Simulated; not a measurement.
# Timings for C2H7ClHfNSe: PBE, CCSD(T) and more

C2H7ClHfNSe has 13 atoms, and is taken here as neutral and with spin multiplicity 2. A run at the CCSD(T)/def2-TZVPP level (337 basis functions) needed 87 s, on one NVIDIA H100 GPU and 2 threads of an AMD EPYC 7R13 (Zen 3). Every run below took under five minutes.

Neighbour distances include: Hf–Se 2.59 Å, Hf–Cl 2.36 Å, Hf–N 2.01 Å, Hf–C 3.05 Å. Single points, computed with an electronic-structure code. Settings: unrestricted; core potential. Each one ran with one NVIDIA H100 GPU and 2 threads of an AMD EPYC 7R13 (Zen 3).

| Method | Basis | Energy (hartree) | Correlation energy (hartree) | Wall time | Notes |
| --- | --- | --- | --- | --- | --- |
| PBE | def2-TZVP (260 functions) | −3044.42857 | – | 6.5 s |  |
| r²SCAN | def2-TZVP (260 functions) | −3045.04206 | – | 8.0 s |  |
| B3LYP | def2-TZVP (260 functions) | −3045.21013 | – | 9.0 s |  |
| PBE0 | def2-TZVP (260 functions) | −3044.52678 | – | 14 s |  |
| ωB97M-V | def2-TZVP (260 functions) | −3044.82567 | – | 30 s |  |
| B2PLYP | def2-TZVP (260 functions) | −3044.29314 | – | 16 s | 26 frozen orbitals |
| MP2 | def2-QZVPP (621 functions) | −3042.43719 | −1.07861 | 22 s | 26 frozen orbitals |
| CCSD(T) | def2-TZVPP (337 functions) | −3042.40316 | −1.11169 | 87 s | 26 frozen orbitals |

No ratio to PBE/def2-TZVP is drawn for the higher levels, because of different settings or searches for a lower state.

The CCSD(T)/def2-TZVPP run was launched with `dft run in.yaml --threads 2 --pin off --events-out ev --progress --plain --max-ram 34560MiB --backend cuda --devices 0, --max-vram 37GiB`.

Each time is the wall time of a single run on a shared host, where other jobs can slow it. Other jobs may have used the GPU too. The times of the program are those of a development build of December 2026. Unless noted, its times include a search for a lower state from other starts. Results belong to these settings; their convergence is not shown here.
